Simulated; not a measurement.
# What HF and r²SCAN cost for SnSi2H5Cl

SnSi2H5Cl has 9 atoms, and is taken here as neutral and with spin multiplicity 1. A run at the r²SCAN-D4/def2-SVP level (105 basis functions) took 1.1 s, on 2 threads of an Intel Xeon 6975P-C (Granite Rapids). Every run below took under ten seconds.

Neighbour distances include: Sn–Cl 2.71 Å, Sn–Si 2.65 Å, Si–Cl 2.18 Å, Si–Si 2.35 Å. Single points, computed with an electronic-structure code. Each one ran with 2 threads of an Intel Xeon 6975P-C (Granite Rapids).

| Method | Basis | Energy (hartree) | HOMO–LUMO gap (eV) | Wall time | Notes |
| --- | --- | --- | --- | --- | --- |
| r²SCAN-D4 | def2-SVP (105 functions) | −1256.18162 | 3.07 | 1.1 s | no search from other starts; core potential |
| HF | STO-3G (59 functions) | −6992.03499 | – | 0.46 s |  |

No cost ratio is given, since the runs differ in settings.

The r²SCAN-D4/def2-SVP run was launched with `dft run input.yaml --threads 2 --pin off --max-ram 4350MiB --events-out events.jsonl --progress --plain --runs-dir runs`.

Each time is the wall time of a single run on a shared host, where other jobs can slow it. The times of the program are those of a development build of December 2026. Unless noted, its times include a search for a lower state from other starts. Results belong to these settings; their convergence is not shown here.
